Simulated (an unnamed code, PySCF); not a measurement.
# What r²SCAN and CCSD(T) cost for C4H6GeO

C4H6GeO (SMILES [GeH3][c]1ccco1) has 12 atoms, and is taken here as neutral and with spin multiplicity 1. A run at the CCSD(T)/def2-SVP level (132 basis functions) finished in 23 s in the unnamed code, on 4 threads of an Arm Neoverse V1.

Neighbour distances include: Ge–C 1.93 Å, C–O 1.35 to 1.36 Å, C–C 1.36 to 1.43 Å, Ge–H 1.54 Å. Single points, run with the unnamed code. Hardware for each run: 4 threads of an Arm Neoverse V1.
- MP2 (def2-TZVPP, 287 functions; 14 frozen orbitals): 9.6 s; energy −2306.36757 hartree, correlation energy −1.12739 hartree
- CCSD(T) (def2-SVP, 132 functions; 14 frozen orbitals): 23 s; energy −2305.72416 hartree, correlation energy −1.00810 hartree

No cost ratio is given, since the runs differ in settings.

Another geometry was used too. Neighbour distances include: Ge–C 1.93 Å, C–O 1.34 to 1.35 Å, C–C 1.36 to 1.41 Å, Ge–H 1.49 Å. TDDFT calculation with polarisability and fields on a grid, run with PySCF 2.14.0 (with in-house routines). Settings: def2-SVPD (189 functions); density fitting; PBE0 (6 singlets and 2 triplets). Result: lowest singlet excitation 5.94 eV, HOMO–LUMO gap 6.55 eV.

Neighbour distances include: Ge–C 1.93 Å, C–O 1.34 to 1.35 Å, C–C 1.36 to 1.41 Å, Ge–H 1.49 Å. Single point, run with the unnamed code. Settings: def2-SVP (132 functions); no search from other starts. r²SCAN-D4 took 2.1 s on 4 threads of an Arm Neoverse V1. Result: energy −2307.65638 hartree.

The CCSD(T)/def2-SVP run was launched with `dft run input.yaml --threads 4 --pin off --max-ram 7830MiB --events-out events.jsonl --progress --plain --runs-dir runs`.

Times are wall-clock times, each measured once on a shared host, where other jobs can slow it. The times of the unnamed code are those of a development build of December 2026. Unless noted, its times include a search for a lower state from other starts. The results hold for the settings shown, and need not be converged.
